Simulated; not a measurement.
# How long does CCSDT(Q) take for HfHO?

HfHO has 3 atoms, and is taken here as neutral and with spin multiplicity 8, which need not be its ground state. A run at the CCSDT(Q)/def2-SVP level (51 basis functions) needed 98 s, on 1 thread of an Intel Xeon at 2.6 GHz. Every run below took under five minutes.

Neighbour distances: Hf–O 2.64 Å, O–H 0.99 Å. Single points, computed with an electronic-structure code. Settings: core potential.

| Method | Basis | Energy (hartree) | Correlation energy (hartree) | Wall time | Hardware | Notes |
| --- | --- | --- | --- | --- | --- | --- |
| PBE | def2-SVP (51 functions) | −123.11905 | – | 18 s | 1 thread, Intel Xeon at 2.6 GHz | unrestricted |
| revPBE | def2-SVP (51 functions) | −123.21735 | – | 16 s | 1 thread, Intel Xeon at 2.6 GHz | unrestricted |
| r²SCAN | def2-SVP (51 functions) | −123.17872 | – | 33 s | 1 thread, Intel Xeon at 2.6 GHz | unrestricted |
| HF | def2-SVP (51 functions) | −122.39251 | – | 8.0 s | 1 thread, Intel Xeon at 2.6 GHz | unrestricted |
| HSE06 | def2-SVP (51 functions) | −123.09059 | – | 25 s | 1 thread, Intel Xeon at 2.6 GHz | unrestricted |
| PBE0 | def2-SVP (51 functions) | −123.09444 | – | 8.0 s | 1 thread, Intel Xeon at 2.6 GHz | unrestricted |
| ωB97M-V | def2-SVP (51 functions) | −123.06230 | – | 35 s | 1 thread, Intel Xeon at 2.6 GHz | unrestricted |
| B2PLYP | def2-SVP (51 functions) | −122.93023 | – | 24 s | 1 thread, Intel Xeon at 2.6 GHz | 5 frozen orbitals; unrestricted |
| MP2 | def2-SVP (51 functions) | −122.63974 | −0.25887 | 10 s | 1 thread, Intel Xeon at 2.6 GHz | 1 frozen orbital; restricted open-shell |
| RPA@PBE | def2-SVP (51 functions) | −122.68066 | −0.31083 | 21 s | 1 thread, Intel Xeon at 2.6 GHz | 5 frozen orbitals; unrestricted |
| RPA@PBE | def2-TZVPP (101 functions) | −122.89733 | −0.42088 | 9.0 s | 1 × NVIDIA H100 + 2 threads, AMD EPYC 7R13 (Zen 3) | 5 frozen orbitals; unrestricted |
| CCSD(T) | def2-SVP (51 functions) | −122.55569 | −0.16318 | 33 s | 1 thread, Intel Xeon at 2.6 GHz | 5 frozen orbitals; unrestricted |
| CCSDT(Q) | def2-SVP (51 functions) | −122.55634 | −0.16382 | 98 s | 1 thread, Intel Xeon at 2.6 GHz | 5 frozen orbitals; unrestricted |

No ratio to PBE/def2-SVP is drawn for the higher levels, because of different hardware or settings or searches for a lower state. CCSDT(Q)/def2-SVP lies 0.65 millihartree below CCSD(T)/def2-SVP.

The CCSDT(Q)/def2-SVP run was launched with `dft run in.yaml --threads 1 --pin off --events-out ev --progress --plain --max-ram 2393MiB`.

Each time is the wall time of a single run on a host shared with other jobs, which makes it rough. Other jobs may have used the GPU too. The times of the program are those of a development build of December 2026. Unless noted, its times include a search for a lower state from other starts. Results belong to these settings; their convergence is not shown here.
